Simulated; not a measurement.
# The cost of calculations on TiOF

TiOF has 3 atoms, and is taken here with a charge of +1 and with spin multiplicity 5, which need not be its ground state. A run at the CCSDT(Q)/def2-SVP level (59 basis functions) took 19 s, on one NVIDIA H100 GPU and 2 threads of an AMD EPYC 7R13 (Zen 3). Every run below took under five minutes.

Neighbour distances: Ti–F 1.81 Å, Ti–O 2.57 Å. Single points, run with an electronic-structure code. Settings: def2-SVP (59 functions); unrestricted.

| Method | Energy (hartree) | Correlation energy (hartree) | Wall time | Hardware | Notes |
| --- | --- | --- | --- | --- | --- |
| PBE | −1023.46630 | – | 24 s | 1 thread, AMD EPYC 7R13 (Zen 3) |  |
| r²SCAN | −1023.76550 | – | 55 s | 1 thread, AMD EPYC 7R13 (Zen 3) | also forces |
| HF | −1022.22959 | – | 6.0 s | 1 thread, AMD EPYC 7R13 (Zen 3) |  |
| B3LYP | −1023.88755 | – | 6.5 s | 1 thread, AMD EPYC 7R13 (Zen 3) |  |
| PBE0 | −1023.50364 | – | 8.5 s | 1 thread, AMD EPYC 7R13 (Zen 3) | also forces |
| r²SCAN0 | −1023.73214 | – | 17 s | 1 thread, AMD EPYC 7R13 (Zen 3) |  |
| B2PLYP | −1023.49882 | – | 13 s | 1 thread, AMD EPYC 7R13 (Zen 3) | 11 frozen orbitals |
| RPA@PBE | −1022.74578 | −0.57718 | 23 s | 1 thread, AMD EPYC 7R13 (Zen 3) | 11 frozen orbitals |
| CCSD(T) | −1022.57816 | −0.34857 | 61 s | 1 thread, AMD EPYC 7R13 (Zen 3) | 11 frozen orbitals; also forces |
| CCSDT(Q) | −1022.57973 | −0.35013 | 19 s | 1 × NVIDIA H100 + 2 threads, AMD EPYC 7R13 (Zen 3) | 11 frozen orbitals |

No ratio to PBE is drawn for the higher levels, because of different hardware or settings or searches for a lower state. CCSDT(Q) lies 1.57 millihartree below CCSD(T).

The CCSDT(Q) run was launched with `dft run in.yaml --threads 2 --pin off --events-out ev --progress --plain --max-ram 16896MiB --backend cuda --devices 0, --max-vram 18GiB`.

Each time is the wall time of a single run on a shared host, where other jobs can slow it. Other jobs may have used the GPU too. The times of the program are those of a development build of December 2026. Unless noted, its times include a search for a lower state from other starts. The results hold for the settings shown, and need not be converged.
